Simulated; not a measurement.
# Timings for C2H4BrN: PBE, CCSD(T) and more

C2H4BrN has 8 atoms, and is taken here with a charge of +1 and with spin multiplicity 2. A run at the CCSD(T)/def2-SVP level (94 basis functions) took 3.5 min, on 1 thread of an Arm Neoverse V2. Every run below took under five minutes.

Neighbour distances: C–Br 1.89 Å, C–N 1.24 to 1.44 Å, C–H 1.09 to 1.10 Å. Single points, computed with an electronic-structure code. Settings: def2-SVP (94 functions); unrestricted. Each one ran with 1 thread of an Arm Neoverse V2.

| Method | Energy (hartree) | Correlation energy (hartree) | Wall time | Notes |
| --- | --- | --- | --- | --- |
| PBE | −2706.17845 | – | 28 s |  |
| revPBE | −2706.47962 | – | 28 s |  |
| r²SCAN | −2706.63694 | – | 59 s |  |
| HF | −2704.15376 | – | 23 s |  |
| B3LYP | −2706.75167 | – | 43 s |  |
| BHLYP | −2706.62486 | – | 29 s |  |
| PBE0 | −2706.26548 | – | 51 s |  |
| MP2 | −2704.77317 | −0.61941 | 20 s | 12 frozen orbitals |
| CCSD(T) | −2704.83926 | −0.68551 | 3.5 min | 12 frozen orbitals |

No ratio to PBE is drawn for the higher levels, because of different settings or searches for a lower state. MP2 gives 90 % of the correlation energy of CCSD(T).

Another geometry was used too. Neighbour distances: C–Br 1.93 Å, C–N 1.20 to 1.45 Å, C–H 1.01 to 1.21 Å. The geometry need not be a minimum. Single point, computed with an electronic-structure code. Settings: 6-31G (62 functions); restricted open-shell. RPA@PBE0 (12 frozen orbitals) took 9.5 s on 2 threads of an Arm Neoverse V2. Result: energy −2704.72026 hartree, correlation energy −0.62847 hartree.

The CCSD(T)/def2-SVP run was launched with `dft run job.yaml --threads 1 --pin off --max-ram 2610MiB --events-out events.jsonl --progress --plain --runs-dir runs`.

Times are wall-clock times, each measured once on a host shared with other jobs, which makes it rough. The times of the program are those of a development build of December 2026. Unless noted, its times include a search for a lower state from other starts. The results hold for the settings shown, and need not be converged.
